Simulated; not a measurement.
# The cost of calculations on CH8GeInN

CH8GeInN (SMILES C[N]([GeH3])[InH2]) has 12 atoms, and is taken here as neutral and with spin multiplicity 1. A run at the CCSD(T)/def2-TZVPP level (272 basis functions) needed 6.0 s, on one NVIDIA H100 GPU and 2 threads of an AMD EPYC 7R13 (Zen 3). Every run below took under ten seconds.

Neighbour distances include: In–N 2.03 Å, Ge–N 1.83 Å, C–N 1.45 Å, In–H 1.71 Å. Single points, computed with an electronic-structure code. Settings: core potential. Hardware for each run: one NVIDIA H100 GPU and 2 threads of an AMD EPYC 7R13 (Zen 3).

| Method | Basis | Energy (hartree) | Correlation energy (hartree) | HOMO–LUMO gap (eV) | Dipole (D) | Wall time | Notes |
| --- | --- | --- | --- | --- | --- | --- | --- |
| LDA | def2-TZVPP (272 functions) | −2360.46953 | – | 3.24 | – | 3.0 s |  |
| revPBE-D4 | def2-TZVPP (272 functions) | −2364.70003 | – | 3.35 | – | 3.0 s |  |
| B97M-V | def2-TZVPP (272 functions) | −2364.43108 | – | 3.60 | – | 4.1 s |  |
| r²SCAN-D4 | def2-TZVPP (272 functions) | −2364.82296 | – | 3.77 | 0.54 | 3.4 s | also forces |
| HSE06-D4 | def2-TZVPP (272 functions) | −2364.43558 | – | 4.40 | – | 3.5 s |  |
| PBE0-D4 | def2-TZVPP (272 functions) | −2364.44307 | – | 5.15 | – | 2.9 s |  |
| r²SCANh-D4 | def2-TZVPP (272 functions) | −2364.79666 | – | 4.45 | – | 3.3 s |  |
| B2PLYP | def2-TZVPP (272 functions) | −2364.14641 | – | – | – | 3.9 s | 15 frozen orbitals |
| MP2 | def2-QZVPP (525 functions) | −2363.04092 | −1.43376 | – | – | 4.9 s | 15 frozen orbitals |
| RPA@PBE | def2-TZVPP (272 functions) | −2363.00218 | −1.52166 | – | – | 6.0 s | 15 frozen orbitals |
| CCSD(T) | def2-TZVPP (272 functions) | −2362.57930 | −1.02082 | – | – | 6.0 s | 15 frozen orbitals |

No ratio to LDA/def2-TZVPP is drawn for the higher levels, because of different settings or a GPU on a shared host.

The CCSD(T)/def2-TZVPP run was launched with `dft run in.yaml --threads 2 --pin off --events-out ev --progress --plain --max-ram 32768MiB --backend cuda --devices 0, --max-vram 18GiB`.

Times are wall-clock times, each measured once on a host shared with other jobs, which makes it rough. Other jobs may have used the GPU too. The times of the program are those of a development build of December 2026. Unless noted, its times include a search for a lower state from other starts. Results belong to these settings; their convergence is not shown here.
